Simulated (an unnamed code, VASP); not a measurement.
# What PBE and G₀W₀@PBE cost for CaAlSiH

The system is a crystal of composition CaAlSiH. A run at the G₀W₀@PBE level (4 atoms, 6×6×4 k mesh) took 7.4 min in the unnamed code, on 2 threads of an Arm Neoverse V1.

Cell: 4 atoms, space group P3m1, edges of 4.128, 4.128 and 4.724 Å, angles of 90°, 90° and 120°, 17.43 Å³ per atom. Single points, run with the unnamed code. Settings: a 6×6×4 k mesh; no spin polarisation.

| Method | Basis | Gap (eV) | Pressure (GPa) | Largest force (eV/Å) | Wall time | Hardware | Notes |
| --- | --- | --- | --- | --- | --- | --- | --- |
| PBE | PAW, 420 eV | 0.40 | 0.5 | 0.138 | 1.3 s | 4 threads, Arm Neoverse N1 | also forces and stress |
| r²SCAN | PAW, 500 eV | 0.63 | 0.0 | 0.003 | 4.2 s | 2 threads, Arm Neoverse V1 | also forces and stress |
| HSE06 | PAW, 420 eV | 0.88 | 0.0 | 0.058 | 1.9 min | 2 threads, Arm Neoverse N1 | also forces, stress, bands on a path and fields on a grid |
| PBE0 | PAW, 420 eV | 1.50 | −0.1 | 0.057 | 1.9 min | 2 threads, Arm Neoverse N1 | also forces, stress and bands on a path |
| G₀W₀@HSE06 | PAW, 420 eV | 1.21 | – | – | 10 min | 2 threads, Arm Neoverse V1 | 262 empty bands; screening to 140 eV; contour deformation |
| G₀W₀@LDA | PAW, 420 eV | 0.94 | – | – | 7.4 min | 2 threads, Arm Neoverse V1 | 262 empty bands; screening to 140 eV; contour deformation |
| G₀W₀@PBE | PAW, 420 eV | 0.97 | – | – | 7.4 min | 2 threads, Arm Neoverse V1 | 262 empty bands; screening to 140 eV; contour deformation |

No ratio to PBE is drawn for the higher levels, since the runs differ in hardware and settings. From PBE to HSE06 the gap goes from 0.40 to 0.88 eV. The 1.21 eV of G₀W₀@HSE06 is a quasiparticle gap; its starting point has 0.88 eV.

Starting cell: 4 atoms, space group P3m1, edges of 4.145, 4.145 and 4.688 Å, angles of 90°, 90° and 120°, 17.44 Å³ per atom. Relaxations of cell and atoms, computed with VASP 6.6.1. Settings: a 6×6×6 k mesh; no spin polarisation.

| Method | Basis | Relaxed volume (Å³/atom) | Gap (eV) |
| --- | --- | --- | --- |
| PBEsol | PAW (Al, Ca_sv, H, Si), 500 eV | 16.75 | 0.18 |
| r²SCAN | PAW (Al, Ca_sv, H, Si), 550 eV | 17.43 | 0.64 |

Starting cell: 4 atoms, space group P3m1, edges of 4.128, 4.128 and 4.724 Å, angles of 90°, 90° and 120°, 17.43 Å³ per atom. Relaxation of cell and atoms, computed with the unnamed code. Further output: fields on a grid. Settings: plane waves to 420 eV with PAW; a 6×6×4 k mesh; no spin polarisation. HSE06 took 4.8 min on 2 threads of an Arm Neoverse N1. Result: relaxed volume 17.40 Å³/atom, gap 0.88 eV.

The G₀W₀@PBE run was launched with `dft run input.yaml --threads 2 --pin off --max-ram 3686MiB --backend cpu --events-out ev --progress --plain --runs-dir out`.

Each time is the wall time of a single run on a host shared with other jobs, which makes it rough. The unnamed code was a development build of December 2026, and later builds may differ in speed. Gaps are read on the k mesh, which can miss the band edges. The results hold for the settings shown, and need not be converged.
